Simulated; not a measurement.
# What PBE and CCSD(T) cost for CH5BSi2

CH5BSi2 has 9 atoms, and is taken here as neutral and with spin multiplicity 1. A run at the CCSD(T)/def2-TZVPP level (216 basis functions) finished in 70 s, on 2 threads of an Arm Neoverse V1. Every run below took under five minutes.

Neighbour distances include: Si–C 1.86 Å, B–Si 1.94 Å, B–C 1.39 Å, Si–H 1.49 to 1.53 Å. Single points, run with an electronic-structure code. Settings: def2-TZVPP (216 functions). Each run used 2 threads of an Arm Neoverse V1.

| Method | Energy (hartree) | Correlation energy (hartree) | HOMO–LUMO gap (eV) | Wall time | Notes |
| --- | --- | --- | --- | --- | --- |
| PBE-D4 | −644.48138 | – | – | 2.9 s |  |
| r²SCAN-D4 | −644.77571 | – | – | 5.5 s |  |
| B3LYP-D4 | −644.94034 | – | – | 3.7 s |  |
| PBE0-D4 | −644.54404 | – | 3.76 | 4.1 s |  |
| ωB97M-V | −644.79219 | – | – | 13 s |  |
| CCSD(T) | −643.81749 | −0.55863 | – | 70 s | 12 frozen orbitals |

With matching settings and hardware, r²SCAN-D4 took about 1.9 times as long as PBE-D4, ωB97M-V about 4.3 times and CCSD(T) about 24 times.

The CCSD(T) run was launched with `dft run in.yaml --threads 2 --pin off --events-out ev --progress --plain --max-ram 4352MiB`.

Each time is the wall time of a single run on a host shared with other jobs, which makes it rough. The times of the program are those of a development build of December 2026. Unless noted, its times include a search for a lower state from other starts. The results hold for the settings shown, and need not be converged.
